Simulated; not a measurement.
# The cost of calculations on CS2

The system is a crystal of composition CS2. A relaxation of cell and atoms at the r²SCAN level (12 atoms, 4×4×4 k mesh) finished in 2.2 min, on 2 threads of an AMD EPYC 7R43 (Zen 3). Every run below took under five minutes.

Starting cell: 12 atoms, space group Fddd, edges of 9.680, 8.559 and 5.836 Å, angles of 82.2°, 61.2° and 36.7°, 18.51 Å³ per atom. Relaxation of cell and atoms, run with an electronic-structure code. Settings: plane waves to 500 eV with PAW; a 4×4×4 k mesh; no spin polarisation. r²SCAN took 2.2 min on 2 threads of an AMD EPYC 7R43 (Zen 3). Result: relaxed volume 18.48 Å³/atom, no gap.

Starting cell: 12 atoms, space group Fddd, edges of 9.765, 8.632 and 5.891 Å, angles of 82.2°, 61.1° and 36.7°, 19.01 Å³ per atom. Relaxation of cell and atoms, run with an electronic-structure code. Settings: plane waves to 420 eV with PAW; a 4×4×4 k mesh; no spin polarisation. PBE took 60 s on 2 threads of an Arm Neoverse V1. Result: relaxed volume 18.53 Å³/atom, no gap.

The r²SCAN run was launched with `dft run input.yaml --threads 2 --pin off --max-ram 5120MiB --backend cpu --events-out ev --progress --plain --runs-dir out`.

Each time is the wall time of a single run on a shared host, where other jobs can slow it. The program was a development build of December 2026, and later builds may differ in speed. The results hold for the settings shown, and need not be converged.
